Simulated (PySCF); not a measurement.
# Timings for C6H13NP: KT2 and PBE0

C6H13NP (SMILES CN[P+]1(C)CC=CC1) has 21 atoms, and is taken here with a charge of +1 and with spin multiplicity 1. An NMR calculation at the PBE0/pcSseg-1 level (208 basis functions) took 35 s in PySCF, on 1 thread of an Intel Xeon Platinum 8488C (Sapphire Rapids). Every run below took under a minute.

Neighbour distances include: P–N 1.65 Å, C–P 1.79 to 1.83 Å, C–N 1.46 Å, C–C 1.34 to 1.51 Å. NMR calculations, computed with PySCF 2.14.0 (with in-house routines). Settings: pcSseg-1 (208 functions); density fitting. Hardware for each run: 1 thread of an Intel Xeon Platinum 8488C (Sapphire Rapids).
- KT2: 50 s; mean C shielding 123.4 ppm, mean H shielding 27.99 ppm, HOMO–LUMO gap 5.40 eV
- PBE0 (continuum solvent, tetrahydrofuran): 35 s; mean C shielding 122.1 ppm, mean H shielding 28.07 ppm, HOMO–LUMO gap 7.58 eV

No ratio is drawn from the two times, since the runs differ in settings.

Times are wall-clock times, each measured once on a shared host, where other jobs can slow it. Results belong to these settings; their convergence is not shown here.
